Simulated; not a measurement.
# Timings for LaF3: PBEsol and r²SCAN

The system is a periodic cell of composition LaF3. A relaxation of cell and atoms at the r²SCAN+rVV10 level (8 atoms, 4×4×4 k mesh) finished in 2.2 min, on 2 threads of an AMD EPYC 7R13 (Zen 3). Every run below took under ten minutes.

Starting cell: 8 atoms, edges of 6.554, 6.554 and 6.572 Å, angles of 60.1°, 60.1° and 60°, 25.00 Å³ per atom. Relaxation of cell and atoms, run with an electronic-structure code. Further output: fields on a grid. Settings: plane waves to 500 eV with PAW; a 4×4×4 k mesh; no spin polarisation. r²SCAN+rVV10 took 2.2 min on 2 threads of an AMD EPYC 7R13 (Zen 3). Result: relaxed volume 25.39 Å³/atom, gap 7.40 eV.

Starting cell: 8 atoms, edges of 5.218, 5.225 and 5.477 Å, angles of 62.2°, 62.1° and 60.5°, 13.66 Å³ per atom. Relaxation of cell and atoms, computed with an electronic-structure code. Further output: fields on a grid. Settings: plane waves to 420 eV with PAW; a 6×6×4 k mesh; no spin polarisation. PBEsol took 9.0 min on 2 threads of an AMD EPYC 7R13 (Zen 3). Result: relaxed volume 25.00 Å³/atom, gap 6.87 eV.

The r²SCAN+rVV10 run was launched with `dft run input.yaml --threads 2 --pin off --max-ram 29491MiB --backend cpu --events-out ev --progress --plain --runs-dir out`.

Times are wall-clock times, each measured once on a host shared with other jobs, which makes it rough. The times of the program are those of a development build of December 2026. Gaps are read on the k mesh, which can miss the band edges. Results belong to these settings; their convergence is not shown here.
